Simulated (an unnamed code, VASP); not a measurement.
# BeZn11TeSe11: PBEsol and HSE06

The system is an interface cell of composition BeZn11TeSe11. A run at the HSE06+SOC level (24 atoms, 4×4×1 k mesh) took 4.5 min in the unnamed code, on one NVIDIA GB300 GPU and 8 threads of an Arm Neoverse V2.

Cell: 24 atoms, edges of 3.963, 3.963 and 33.969 Å, angles of 90°. Single point with forces, populations and analysis of states, computed with the unnamed code. Settings: plane waves to 420 eV with PAW; a 4×4×1 k mesh; noncollinear spin. HSE06+SOC took 4.5 min on one NVIDIA GB300 GPU and 8 threads of an Arm Neoverse V2. Result: gap 2.06 eV, largest force 0.165 eV/Å.

Another structure of this composition: 24 atoms, edges of 3.983, 3.983 and 39.054 Å, angles of 90°, 90° and 120°. Single point with forces and stress, computed with VASP 6.6.1. Settings: plane waves to 520 eV with PAW (Be, Se, Te, Zn); a 6×6×1 k mesh; no spin polarisation; PBEsol. Result: gap 0.50 eV, largest force 0.016 eV/Å.

The HSE06+SOC run was launched with `dft run in.yaml --threads 8 --pin off --max-ram 118750MiB --runs-dir r --events-out ev --progress --plain --backend cuda --devices 0,`.

Each time is the wall time of a single run on a shared host, where other jobs can slow it. Other jobs may have used the GPU too. The times of the unnamed code are those of a development build of December 2026. With spin, its times can include a search for a lower state. Gaps lie between the cell's highest filled and lowest empty level on the k mesh. Results belong to these settings; their convergence is not shown here.
